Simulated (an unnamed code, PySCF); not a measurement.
# How long does CCSD(T) take for KHF?

KHF has 3 atoms, and is taken here with a charge of +1 and with spin multiplicity 1. A run at the CCSD(T)/def2-TZVPPD level (93 basis functions) finished in 1.3 s in the unnamed code, on 2 threads of an Arm Neoverse V1.

Neighbour distances: K–F 2.58 Å, F–H 0.93 Å. Single points, computed with the unnamed code. Each one ran with 2 threads of an Arm Neoverse V1.

| Method | Basis | Energy (hartree) | Correlation energy (hartree) | HOMO–LUMO gap (eV) | Wall time | Notes |
| --- | --- | --- | --- | --- | --- | --- |
| PBE-D4 | def2-TZVPPD (93 functions) | −699.94409 | – | – | 0.75 s |  |
| revPBE-D4 | def2-TZVPPD (93 functions) | −700.12659 | – | – | 0.70 s |  |
| B97M-V | def2-TZVPPD (93 functions) | −700.06927 | – | – | 3.0 s |  |
| r²SCAN-D4 | def2-TZVPPD (93 functions) | −700.18333 | – | – | 1.5 s |  |
| HSE06-D4 | def2-TZVPPD (93 functions) | −699.98223 | – | – | 1.0 s |  |
| PBE0-D4 | def2-TZVPPD (93 functions) | −699.99454 | – | 12.07 | 0.80 s |  |
| ωB97M-V | def2-TZVPPD (93 functions) | −700.20773 | – | – | 3.6 s |  |
| B2PLYP | def2-TZVPPD (93 functions) | −700.06125 | – | – | 1.4 s | 6 frozen orbitals |
| MP2 | def2-QZVPPD (169 functions) | −699.60341 | −0.49691 | – | 1.5 s | 6 frozen orbitals |
| CCSD(T) | def2-TZVPPD (93 functions) | −699.53817 | −0.44697 | – | 1.3 s | 6 frozen orbitals |

At the same numerical settings on the same kind of machine, ωB97M-V/def2-TZVPPD took about 1.2 times as long as B97M-V/def2-TZVPPD, B2PLYP/def2-TZVPPD about 0.47 times and CCSD(T)/def2-TZVPPD about 0.44 times. A ratio under one can come from fewer iterations or a quieter host. No ratio to B97M-V/def2-TZVPPD is drawn for PBE0-D4/def2-TZVPPD or MP2/def2-QZVPPD, because of different settings or a very short run.

Another geometry was used too. Neighbour distances: K–F 2.55 Å, F–H 0.93 Å. NMR calculations with field gradients, computed with PySCF 2.14.0 (with in-house routines). Settings: density fitting. Each one ran with 1 thread of an Arm Neoverse N1.

| Method | Basis | Mean H shielding (ppm) | HOMO–LUMO gap (eV) |
| --- | --- | --- | --- |
| BLYP | def2-TZVP (70 functions) | 27.92 | 9.00 |
| PBE0 | pcSseg-1 (60 functions) | 26.74 | 12.01 |

The CCSD(T)/def2-TZVPPD run was launched with `dft run in.yaml --threads 2 --pin off --events-out ev --progress --plain --max-ram 5222MiB`.

Times are wall-clock times, each measured once on a shared host, where other jobs can slow it. The unnamed code was a development build of December 2026, and later builds may differ in speed. Unless noted, its times include a search for a lower state from other starts. Results belong to these settings; their convergence is not shown here.
